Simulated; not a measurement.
V2O5 at 2 levels of theory: results, times and hardware

The system is a periodic cell of composition V2O5. A relaxation of the atoms at the r²SCAN level (14 atoms, 5×4×4 k mesh) finished in 7.3 min, on 4 threads of an Arm Neoverse N1. Every run below took under ten minutes.

Starting cell: 14 atoms, space group P-1, edges of 6.290, 6.597 and 7.364 Å, angles of 77.4°, 80° and 75.9°, 20.49 Å³ per atom. Relaxations of the atoms, computed with an electronic-structure code. Settings: no spin polarisation.

Method      Basis        k mesh  Gap (eV)  Wall time  Hardware                                                 Notes
PBE-D3(BJ)  PAW, 420 eV  6×4×4   2.26      7.1 min    4 threads, Intel Xeon at 2.5 GHz (Skylake/Cascade Lake)
r²SCAN      PAW, 500 eV  5×4×4   2.62      7.3 min    4 threads, Arm Neoverse N1                               also populations and field gradients

No ratio is drawn from the two times, since the runs differ in hardware and settings.

The r²SCAN run was launched with:
    dft run input.yaml --threads 4 --pin off --max-ram 8192MiB --backend cpu --events-out ev --progress --plain --runs-dir out

Times are wall-clock times, each measured once on a host shared with other jobs, which makes it rough. The program was a development build of December 2026, and later builds may differ in speed. Gaps are read on the k mesh, which can miss the band edges. The results hold for the settings shown, and need not be converged.
